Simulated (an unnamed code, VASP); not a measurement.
# Be4Al4P4Te4 at 3 levels of theory: results, times and hardware

The system is an interface cell of composition Be4Al4P4Te4. A run at the HSE06 level (16 atoms, 6×4×2 k mesh) finished in 16 s in the unnamed code, on one NVIDIA H100 GPU and 2 threads of an AMD EPYC 7R13 (Zen 3).

Cell: 16 atoms, edges of 4.005, 5.665 and 15.681 Å, angles of 90°. Single points, computed with the unnamed code. Settings: no spin polarisation. Each one ran with one NVIDIA H100 GPU and 2 threads of an AMD EPYC 7R13 (Zen 3).

| Method | Basis | k mesh | Gap (eV) | Largest force (eV/Å) | Wall time | Notes |
| --- | --- | --- | --- | --- | --- | --- |
| r²SCAN | PAW (an earlier set), 500 eV | 6×6×2 | 1.79 | 0.117 | 3.5 s | also forces |
| HSE06 | PAW (an earlier set), 420 eV | 6×4×2 | 2.13 | – | 16 s |  |

No cost ratio is given, since the runs differ in settings.

The cell is the same as above. Single points with forces and stress, computed with VASP 6.6.1. Settings: a 6×6×2 k mesh; no spin polarisation.

| Method | Basis | Gap (eV) | Largest force (eV/Å) |
| --- | --- | --- | --- |
| PBE | PAW (Al, Be, P, Te), 520 eV | 1.49 | 0.015 |
| r²SCAN | PAW (Al, Be, P, Te), 580 eV | 1.78 | 0.139 |

Each step of the r²SCAN (VASP) run was launched with `mpirun -np 1 vasp_std > vasp.out`.

Each time is the wall time of a single run on a shared host, where other jobs can slow it. Other jobs may have used the GPU too. The times of the unnamed code are those of a development build of December 2026. Gaps lie between the cell's highest filled and lowest empty level on the k mesh. The results hold for the settings shown, and need not be converged.
